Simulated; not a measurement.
# BeAlSiH3 at 2 levels of theory: results, times and hardware

BeAlSiH3 has 6 atoms, and is taken here as neutral and with spin multiplicity 1. A run at the r²SCAN-D4/def2-SVP level (60 basis functions) took 1.2 s, on 2 threads of an Arm Neoverse V1. Every run below took under ten seconds.

Neighbour distances: Al–Si 2.40 Å, Be–Si 2.24 Å, Be–H 1.29 to 1.35 Å. No bond of normal length joins BeAlSiH2 and H, which come within 1.89 Å. Single points, run with an electronic-structure code. Each one ran with 2 threads of an Arm Neoverse V1.

| Method | Basis | Energy (hartree) | Wall time | Notes |
| --- | --- | --- | --- | --- |
| r²SCAN-D4 | def2-SVP (60 functions) | −548.06401 | 1.2 s | no search from other starts |
| HF | STO-3G (26 functions) | −540.61288 | 0.10 s |  |

No ratio is drawn from the two times, since the runs differ in settings.

The r²SCAN-D4/def2-SVP run was launched with `dft run input.yaml --threads 2 --pin off --max-ram 4350MiB --events-out events.jsonl --progress --plain --runs-dir runs`.

Each time is the wall time of a single run on a host shared with other jobs, which makes it rough. The program was a development build of December 2026, and later builds may differ in speed. Unless noted, its times include a search for a lower state from other starts. The results hold for the settings shown, and need not be converged.
